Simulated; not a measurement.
GePNH2O: results and run times by method

GePNH2O (SMILES [O+]#[P+][NH][GeH-2]) has 6 atoms, and is taken here as neutral and with spin multiplicity 1. A run at the r²SCAN-D4/def2-SVP level (88 basis functions) needed 1.5 s, on 2 threads of an Arm Neoverse V2. Every run below took under ten seconds.

Neighbour distances include: Ge–N 1.90 Å, P–O 1.46 Å, P–N 1.67 Å, Ge–H 1.65 Å. Single points, computed with an electronic-structure code. Each run used 2 threads of an Arm Neoverse V2.

Method     Basis                    Energy (hartree)  Wall time  Notes
r²SCAN-D4  def2-SVP (88 functions)  −2548.96656       1.5 s      no search from other starts
HF         STO-3G (39 functions)    −2517.32390       0.16 s

No cost ratio is given, since the runs differ in settings.

The r²SCAN-D4/def2-SVP run was launched with:
    dft run input.yaml --threads 2 --pin off --max-ram 4350MiB --events-out events.jsonl --progress --plain --runs-dir runs

Each time is the wall time of a single run on a host shared with other jobs, which makes it rough. The times of the program are those of a development build of December 2026. Unless noted, its times include a search for a lower state from other starts. Results belong to these settings; their convergence is not shown here.
